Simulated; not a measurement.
# Zn8Ge8As13P3: results and run times by method

The system is a periodic cell of composition Zn8Ge8As13P3. A run at the HSE06 level (64 atoms, 1×1×1 k mesh) finished in 31 s, on one NVIDIA GB200 GPU and 8 threads of an Arm Neoverse V2.

Cell: 64 atoms, space group P1, edges of 11.229, 11.213 and 11.094 Å, angles of 90°, 21.83 Å³ per atom. Single point with forces, populations and analysis of states, computed with an electronic-structure code. Settings: plane waves to 420 eV with PAW; a 1×1×1 k mesh; no spin polarisation. HSE06 took 31 s on one NVIDIA GB200 GPU and 8 threads of an Arm Neoverse V2. Result: gap 1.36 eV, largest force 0.508 eV/Å.

The forces show that the atoms are well away from equilibrium.

Starting cell: 64 atoms, space group P1, edges of 11.222, 11.222 and 11.094 Å, angles of 90°, 21.83 Å³ per atom. Relaxation of the atoms and part of the cell, run with an electronic-structure code. Further output: populations. Settings: plane waves to 420 eV with PAW; a 1×1×1 shifted k mesh; no spin polarisation; symmetry off. PBEsol took 7.7 s on one NVIDIA GB200 GPU and 8 threads of an Arm Neoverse V2. Result: relaxed volume 21.83 Å³/atom, gap 1.00 eV.

The HSE06 run was launched with `dft run in.yaml --threads 8 --pin off --max-ram 118750MiB --runs-dir r --events-out ev --progress --plain --backend cuda --devices 0, --max-vram 170GiB`.

Times are wall-clock times, each measured once on a shared host, where other jobs can slow it. Other jobs may have used the GPU too. The program was a development build of December 2026, and later builds may differ in speed. Gaps are read on the k mesh, which can miss the band edges. Results belong to these settings; their convergence is not shown here.
